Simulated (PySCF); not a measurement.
# What SVWN5 and CCSD(T) cost for CH4InNS

CH4InNS (SMILES S=C[NH][InH2]) has 8 atoms, and is taken here as neutral and with spin multiplicity 1. A run at the CCSD(T)/def2-SVP level (92 basis functions) needed 65 s in PySCF, on 1 thread of an Intel Xeon at 2.5 GHz (Skylake/Cascade Lake).

Neighbour distances include: In–N 2.07 Å, C–S 1.64 Å, C–N 1.34 Å, In–H 1.70 Å. Single points, computed with PySCF 2.14.0.

| Method | Basis | Energy (hartree) | Correlation energy (hartree) | HOMO–LUMO gap (eV) | Dipole (D) | Wall time | Hardware | Notes |
| --- | --- | --- | --- | --- | --- | --- | --- | --- |
| SVWN5 | ANO-RCC-VDZP (109 functions) | −6367.48550 | – | 1.75 | 4.77 | 58 s | 1 thread, Arm Neoverse V1 | sfX2C |
| HF | def2-SVP (92 functions) | −681.16154 | – | 8.75 | 6.07 | 14 s | 1 thread, Intel Xeon at 2.5 GHz (Skylake/Cascade Lake) | core potential; also forces |
| PBE0 | def2-SVP (92 functions) | −683.11789 | – | 3.60 | 5.18 | 74 s | 1 thread, Intel Xeon at 2.5 GHz (Skylake/Cascade Lake) | core potential; also forces |
| B2PLYP | STO-3G (50 functions) | −6171.91314 | – | – | – | 22 s | 1 thread, Intel Xeon at 2.5 GHz (Skylake/Cascade Lake) | 25 frozen orbitals |
| MP2 | def2-SVP (92 functions) | −681.67923 | −0.51769 | – | – | 37 s | 1 thread, Intel Xeon at 2.5 GHz (Skylake/Cascade Lake) | 11 frozen orbitals; core potential; also forces |
| CCSD(T) | def2-SVP (92 functions) | −681.73926 | −0.57771 | – | – | 65 s | 1 thread, Intel Xeon at 2.5 GHz (Skylake/Cascade Lake) | 11 frozen orbitals; core potential |

At the same numerical settings on the same kind of machine, MP2/def2-SVP took about 0.50 times as long as PBE0/def2-SVP. A ratio under one can come from fewer iterations or a quieter host. No ratio to PBE0/def2-SVP is drawn for B2PLYP/STO-3G or CCSD(T)/def2-SVP, since the runs differ in settings. MP2/def2-SVP gives 90 % of the correlation energy of CCSD(T)/def2-SVP.

The CCSD(T)/def2-SVP run was launched with `OMP_NUM_THREADS=1 python input.py`.

Each time is the wall time of a single run on a shared host, where other jobs can slow it. The results hold for the settings shown, and need not be converged.
